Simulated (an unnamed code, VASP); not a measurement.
# Timings for HgTeF6: PBEsol and r²SCAN

The system is a crystal of composition HgTeF6. A relaxation of cell and atoms at the r²SCAN+rVV10 level (8 atoms, 6×4×4 k mesh) took 5.6 min in the unnamed code, on 4 threads of an Arm Neoverse V2.

Starting cell: 8 atoms, space group Amm2, edges of 3.519, 6.029 and 6.029 Å, angles of 69.6°, 90° and 90°, 14.99 Å³ per atom. Relaxation of cell and atoms, run with the unnamed code. Settings: plane waves to 500 eV with PAW; a 6×4×4 k mesh; no spin polarisation. r²SCAN+rVV10 took 5.6 min on 4 threads of an Arm Neoverse V2. Result: relaxed volume 15.58 Å³/atom, gap 4.39 eV.

The cell is the same as at the start above. Single point with forces and stress, computed with VASP 6.6.1. Settings: plane waves to 600 eV with PAW (F, Hg, Te); a 6×4×4 k mesh; no spin polarisation; PBEsol. Result: gap 2.54 eV, pressure −0.1 GPa, largest force 0.148 eV/Å.

The r²SCAN+rVV10 run was launched with `dft run input.yaml --threads 4 --pin off --max-ram 4608MiB --backend cpu --events-out ev --progress --plain --runs-dir out`.

Times are wall-clock times, each measured once on a host shared with other jobs, which makes it rough. The unnamed code was a development build of December 2026, and later builds may differ in speed. Gaps are read on the k mesh, which can miss the band edges. Results belong to these settings; their convergence is not shown here.
